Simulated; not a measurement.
Timings for Mg3: PBE, CCSD(T) and more

Mg3 has 3 atoms, and is taken here with a charge of +1 and with spin multiplicity 2. A run at the CCSD(T)/def2-TZVPP level (96 basis functions) took 4.9 s, on 4 threads of an Intel Xeon 6975P-C (Granite Rapids), building on an earlier run. Every run below took under ten seconds.

Neighbour distances: Mg–Mg 3.07 Å. Single points, computed with an electronic-structure code. Settings: unrestricted; no search from other starts; started from an earlier run. Each run used 4 threads of an Intel Xeon 6975P-C (Granite Rapids).

Method   Basis                      Energy (hartree)  Correlation energy (hartree)  Wall time  Notes
PBE      def2-TZVP (96 functions)   −599.63874        –                             0.55 s
r²SCAN   def2-TZVP (96 functions)   −599.91640        –                             1.1 s
HF       def2-TZVP (96 functions)   −598.64048        –                             0.45 s
LC-ωPBE  def2-TZVP (96 functions)   −599.75422        –                             0.95 s
r²SCANh  def2-TZVP (96 functions)   −599.91065        –                             1.2 s
ωB97X-V  def2-TZVP (96 functions)   −599.88449        –                             1.7 s
B2PLYP   def2-TZVP (96 functions)   −599.80721        –                             2.0 s      3 frozen orbitals; also forces
MP2      def2-TZVP (96 functions)   −599.17402        −0.53353                      0.45 s     3 frozen orbitals
RPA@PBE  def2-TZVP (96 functions)   −599.48330        −0.86692                      0.90 s     3 frozen orbitals
CCSD(T)  def2-TZVPP (96 functions)  −599.21940        −0.57891                      4.9 s      3 frozen orbitals

No ratio to PBE/def2-TZVP is drawn for the higher levels, because of different settings or a start from an earlier run. ⟨S²⟩ of the unrestricted determinant reaches 1.09, against 0.75 for a pure spin state.

The CCSD(T)/def2-TZVPP run was launched with:
    dft run in.yaml --threads 4 --pin off --events-out ev --progress --plain --max-ram 3916MiB

Each time is the wall time of a single run on a shared host, where other jobs can slow it. The times of the program are those of a development build of December 2026. Results belong to these settings; their convergence is not shown here.
